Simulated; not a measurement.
The cost of calculations on C2H5BSi

C2H5BSi has 9 atoms, and is taken here as neutral and with spin multiplicity 1. A run at the CCSD(T)/def2-TZVP level (160 basis functions) took 12 s, on 2 threads of an Intel Xeon Platinum 8488C (Sapphire Rapids). Every run below took under a minute.

Neighbour distances include: Si–C 1.73 to 1.85 Å, B–Si 2.14 Å, B–C 1.51 to 1.63 Å, Si–H 1.50 Å. Single points, computed with an electronic-structure code. Each one ran with 2 threads of an Intel Xeon Platinum 8488C (Sapphire Rapids).

Method   Basis                       Energy (hartree)  Correlation energy (hartree)  HOMO–LUMO gap (eV)  Dipole (D)  Wall time  Notes
PBE0     def2-TZVPD (199 functions)  −393.29327        –                             5.50                1.94        3.0 s      also forces
CCSD(T)  def2-TZVP (160 functions)   −392.83946        −0.59923                      –                   –           12 s       8 frozen orbitals

No cost ratio is given, since the runs differ in settings.

Another geometry was used too. Neighbour distances include: Si–C 1.79 to 1.90 Å, B–Si 2.39 Å, B–C 1.51 to 1.64 Å, Si–H 1.47 Å. Single point, computed with an electronic-structure code. Settings: def2-SVP (85 functions); no search from other starts. r²SCAN-D4 took 0.73 s on 2 threads of an Intel Xeon Platinum 8488C (Sapphire Rapids). Result: energy −393.22532 hartree.

The CCSD(T)/def2-TZVP run was launched with:
    dft run input.yaml --threads 2 --pin off --max-ram 4350MiB --events-out events.jsonl --progress --plain --runs-dir runs

Times are wall-clock times, each measured once on a shared host, where other jobs can slow it. The times of the program are those of a development build of December 2026. Unless noted, its times include a search for a lower state from other starts. Results belong to these settings; their convergence is not shown here.
